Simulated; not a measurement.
# Ga2H2S2Br4 at 9 levels of theory: results, times and hardware

Ga2H2S2Br4 has 10 atoms, and is taken here as neutral and with spin multiplicity 1. A run at the CCSD(T)/def2-SVP level (238 basis functions) finished in 16 s, on one NVIDIA H100 GPU and 2 threads of an AMD EPYC 7R13 (Zen 3), building on an earlier run. Every run below took under a minute.

Neighbour distances: Ga–Br 2.28 to 2.30 Å, Ga–S 2.39 Å, S–H 1.36 Å. Single points, computed with an electronic-structure code. Settings: no search from other starts.

| Method | Basis | Energy (hartree) | Correlation energy (hartree) | HOMO–LUMO gap (eV) | Dipole (D) | Wall time | Hardware | Notes |
| --- | --- | --- | --- | --- | --- | --- | --- | --- |
| PBE-D4 | def2-TZVP (374 functions) | −14941.85639 | – | 4.49 | – | 5.5 s | 1 × NVIDIA H100 + 2 threads, AMD EPYC 7R13 (Zen 3) | started from an earlier run |
| B97M-V | def2-TZVP (374 functions) | −14941.51610 | – | 5.18 | – | 8.5 s | 1 × NVIDIA H100 + 2 threads, AMD EPYC 7R13 (Zen 3) | started from an earlier run |
| r²SCAN-D4 | def2-TZVP (374 functions) | −14944.19115 | – | 5.03 | – | 6.5 s | 1 × NVIDIA H100 + 2 threads, AMD EPYC 7R13 (Zen 3) | started from an earlier run |
| HF | STO-3G (128 functions) | −14768.37205 | – | 14.11 | – | 4.0 s | 2 threads, AMD EPYC 7R13 (Zen 3) |  |
| PBE0-D4 | def2-TZVP (374 functions) | −14942.36177 | – | 6.62 | 1.57 | 7.5 s | 1 × NVIDIA H100 + 2 threads, AMD EPYC 7R13 (Zen 3) | started from an earlier run; also forces |
| r²SCANh-D4 | def2-TZVP (374 functions) | −14944.16552 | – | 5.80 | – | 7.0 s | 1 × NVIDIA H100 + 2 threads, AMD EPYC 7R13 (Zen 3) | started from an earlier run |
| MP2 | def2-TZVP (374 functions) | −14934.67858 | −1.88816 | – | – | 8.5 s | 1 × NVIDIA H100 + 2 threads, AMD EPYC 7R13 (Zen 3) | 64 frozen orbitals; started from an earlier run |
| RPA@PBE | def2-TZVP (374 functions) | −14935.48626 | −2.84760 | – | – | 9.0 s | 1 × NVIDIA H100 + 2 threads, AMD EPYC 7R13 (Zen 3) | 64 frozen orbitals; started from an earlier run |
| CCSD(T) | def2-SVP (238 functions) | −14932.41716 | −1.66143 | – | – | 16 s | 1 × NVIDIA H100 + 2 threads, AMD EPYC 7R13 (Zen 3) | 64 frozen orbitals; started from an earlier run |

No ratio to PBE-D4/def2-TZVP is drawn for the higher levels, because of different settings or a start from an earlier run.

The CCSD(T)/def2-SVP run was launched with `dft run in.yaml --threads 2 --pin off --events-out ev --progress --plain --max-ram 32768MiB --backend cuda --devices 0, --max-vram 18GiB`.

Times are wall-clock times, each measured once on a host shared with other jobs, which makes it rough. Other jobs may have used the GPU too. The times of the program are those of a development build of December 2026. Results belong to these settings; their convergence is not shown here.
